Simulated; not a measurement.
InN2H2F: results and run times by method

InN2H2F has 6 atoms, and is taken here as neutral and with spin multiplicity 1. A run at the CCSD(T)/def2-TZVP level (155 basis functions) finished in 35 s, on 1 thread of an Intel Xeon 6975P-C (Granite Rapids). Every run below took under a minute.

Neighbour distances: In–F 2.07 Å, N–N 1.23 Å, N–H 1.04 to 1.06 Å. No bond of normal length joins InF and N2H2, which come within 1.71 Å. Single points, computed with an electronic-structure code. Settings: core potential. Each run used 1 thread of an Intel Xeon 6975P-C (Granite Rapids).

Method   Basis                       Energy (hartree)  Correlation energy (hartree)  HOMO–LUMO gap (eV)  Dipole (D)  Wall time  Notes
PBE0     def2-TZVPD (188 functions)  −400.56989        –                             4.90                3.27        6.3 s      also forces
CCSD(T)  def2-TZVP (155 functions)   −399.77903        −0.96921                      –                   –           35 s       7 frozen orbitals

No cost ratio is given, since the runs differ in settings.

Another geometry was used too. Neighbour distances: In–F 2.10 Å, N–N 1.23 Å, N–H 1.04 Å. No bond of normal length joins InF and N2H2, which come within 1.95 Å. Single point, run with an electronic-structure code. Settings: def2-SVP (78 functions); no search from other starts; core potential. r²SCAN-D4 took 1.4 s on 1 thread of an Intel Xeon 6975P-C (Granite Rapids). Result: energy −400.49145 hartree, HOMO–LUMO gap 2.68 eV.

The CCSD(T)/def2-TZVP run was launched with:
    dft run input.yaml --threads 1 --pin off --max-ram 2610MiB --events-out events.jsonl --progress --plain --runs-dir runs

Times are wall-clock times, each measured once on a host shared with other jobs, which makes it rough. The times of the program are those of a development build of December 2026. Unless noted, its times include a search for a lower state from other starts. Results belong to these settings; their convergence is not shown here.
